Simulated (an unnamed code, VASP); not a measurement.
How long does HSE06 take for Cd10Zn6Se6S10?

The system is an interface cell of composition Cd10Zn6Se6S10. A run at the HSE06 level (32 atoms, 4×3×1 k mesh) finished in 57 s in the unnamed code, on one NVIDIA H100 GPU and 4 threads of an AMD EPYC 7R13 (Zen 3).

Cell: 32 atoms, edges of 4.119, 5.824 and 32.222 Å, angles of 90°. Single point with forces, populations and analysis of states, run with the unnamed code. Settings: plane waves to 420 eV with PAW; a 4×3×1 k mesh; no spin polarisation. HSE06 took 57 s on one NVIDIA H100 GPU and 4 threads of an AMD EPYC 7R13 (Zen 3). Result: gap 2.06 eV, largest force 0.060 eV/Å.

Another structure of this composition: 32 atoms, edges of 4.119, 5.824 and 32.239 Å, angles of 90°. Single point with forces and stress, run with VASP 6.6.1. Settings: plane waves to 400 eV with PAW (Cd, S, Se, Zn); a 6×4×1 k mesh; no spin polarisation; PBEsol. Result: gap 0.97 eV, largest force 1.785 eV/Å.

The forces show that the atoms are well away from equilibrium.

The HSE06 run was launched with:
    dft run in.yaml --threads 4 --pin off --max-ram 42750MiB --runs-dir r --events-out ev --progress --plain --backend cuda --devices 0, --max-vram 37GiB

Each time is the wall time of a single run on a host shared with other jobs, which makes it rough. Other jobs may have used the GPU too. The times of the unnamed code are those of a development build of December 2026. Gaps lie between the cell's highest filled and lowest empty level on the k mesh. Results belong to these settings; their convergence is not shown here.
